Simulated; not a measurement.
# Timings for GaSi3H9: LDA, CCSD(T) and more

GaSi3H9 (SMILES [SiH3][SiH2][SiH2][GaH2]) has 13 atoms, and is taken here as neutral and with spin multiplicity 1. A run at the CCSD(T)/def2-TZVPP level (300 basis functions) finished in 2.4 min, on 4 threads of an Intel Xeon 6975P-C (Granite Rapids). Every run below took under five minutes.

Neighbour distances: Ga–Si 2.42 Å, Si–Si 2.33 to 2.34 Å, Ga–H 1.57 Å, Si–H 1.49 to 1.52 Å. Single points, run with an electronic-structure code. Each one ran with 4 threads of an Intel Xeon 6975P-C (Granite Rapids).

| Method | Basis | Energy (hartree) | Correlation energy (hartree) | HOMO–LUMO gap (eV) | Dipole (D) | Wall time | Notes |
| --- | --- | --- | --- | --- | --- | --- | --- |
| LDA | def2-TZVPP (300 functions) | −2792.15738 | – | 3.74 | – | 1.1 s |  |
| revPBE-D4 | def2-TZVPP (300 functions) | −2798.45828 | – | 3.96 | – | 1.8 s |  |
| B97M-V | def2-TZVPP (300 functions) | −2798.16534 | – | 4.35 | – | 6.5 s |  |
| r²SCAN-D4 | def2-TZVPP (300 functions) | −2798.65674 | – | 4.36 | 1.16 | 3.6 s | also forces |
| HSE06-D4 | def2-TZVPP (300 functions) | −2798.11102 | – | 4.94 | – | 3.6 s |  |
| PBE0-D4 | def2-TZVPP (300 functions) | −2798.13338 | – | 5.69 | – | 3.4 s |  |
| ωB97X-V | def2-TZVPP (300 functions) | −2798.43452 | – | 9.82 | – | 7.0 s |  |
| B2PLYP | def2-TZVPP (300 functions) | −2798.00136 | – | – | – | 5.5 s | 24 frozen orbitals |
| MP2 | def2-QZVPP (569 functions) | −2796.25377 | −0.89891 | – | – | 25 s | 24 frozen orbitals |
| RPA@PBE | def2-TZVPP (300 functions) | −2796.37421 | −1.17041 | – | – | 3.9 s | 24 frozen orbitals |
| CCSD(T) | def2-TZVPP (300 functions) | −2796.00834 | −0.72046 | – | – | 2.4 min | 24 frozen orbitals |

With matching settings and hardware, B2PLYP/def2-TZVPP took about 4.8 times as long as LDA/def2-TZVPP, RPA@PBE/def2-TZVPP about 3.4 times and CCSD(T)/def2-TZVPP about 120 times. No ratio to LDA/def2-TZVPP is drawn for r²SCAN-D4/def2-TZVPP or MP2/def2-QZVPP, since the runs differ in settings.

The CCSD(T)/def2-TZVPP run was launched with `dft run in.yaml --threads 4 --pin off --events-out ev --progress --plain --max-ram 10444MiB`.

Each time is the wall time of a single run on a host shared with other jobs, which makes it rough. The times of the program are those of a development build of December 2026. Unless noted, its times include a search for a lower state from other starts. Results belong to these settings; their convergence is not shown here.
